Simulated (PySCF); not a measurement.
# Timings for C4H8Se: ωB97X and PBE0

C4H8Se (SMILES C1CC[Se]C1) has 13 atoms, and is taken here as neutral and with spin multiplicity 1. A TDDFT calculation at the PBE0/def2-SVPD level (185 basis functions) took 21 s in PySCF, on 1 thread of an Arm Neoverse V1.

Neighbour distances: C–Se 1.98 Å, C–C 1.52 Å, C–H 1.09 Å. TDDFT calculations with polarisability, run with PySCF 2.14.0 (with in-house routines). Settings: density fitting. Each run used 1 thread of an Arm Neoverse V1.

| Method | Basis | Lowest singlet excitation (eV) | HOMO–LUMO gap (eV) | Wall time | Notes |
| --- | --- | --- | --- | --- | --- |
| PBE0 | def2-SVPD (185 functions) | 4.38 | 5.95 | 21 s | 6 singlets and 2 triplets |
| ωB97X | 6-31G (79 functions) | 4.74 | 10.83 | 7.9 s | 6 singlets |

No cost ratio is given, since the runs differ in settings.

Times are wall-clock times, each measured once on a shared host, where other jobs can slow it. Results belong to these settings; their convergence is not shown here.
